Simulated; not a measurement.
What HF and r²SCAN cost for C5H5NSe

C5H5NSe (SMILES C=Cc1cc[se]n1) has 12 atoms, and is taken here as neutral and with spin multiplicity 1. A run at the r²SCAN-D4/def2-SVP level (141 basis functions) needed 2.6 s, on 4 threads of an Arm Neoverse V1. Every run below took under ten seconds.

Neighbour distances include: N–Se 1.77 Å, C–Se 1.85 Å, C–N 1.32 Å, C–C 1.33 to 1.45 Å. Single points, computed with an electronic-structure code. Hardware for each run: 4 threads of an Arm Neoverse V1.

Method     Basis                     Energy (hartree)  Wall time  Notes
r²SCAN-D4  def2-SVP (141 functions)  −2649.17664       2.6 s      no search from other starts
HF         STO-3G (53 functions)     −2617.15089       0.28 s

No cost ratio is given, since the runs differ in settings.

The r²SCAN-D4/def2-SVP run was launched with:
    dft run input.yaml --threads 4 --pin off --max-ram 7830MiB --events-out events.jsonl --progress --plain --runs-dir runs

Times are wall-clock times, each measured once on a host shared with other jobs, which makes it rough. The times of the program are those of a development build of December 2026. Unless noted, its times include a search for a lower state from other starts. The results hold for the settings shown, and need not be converged.
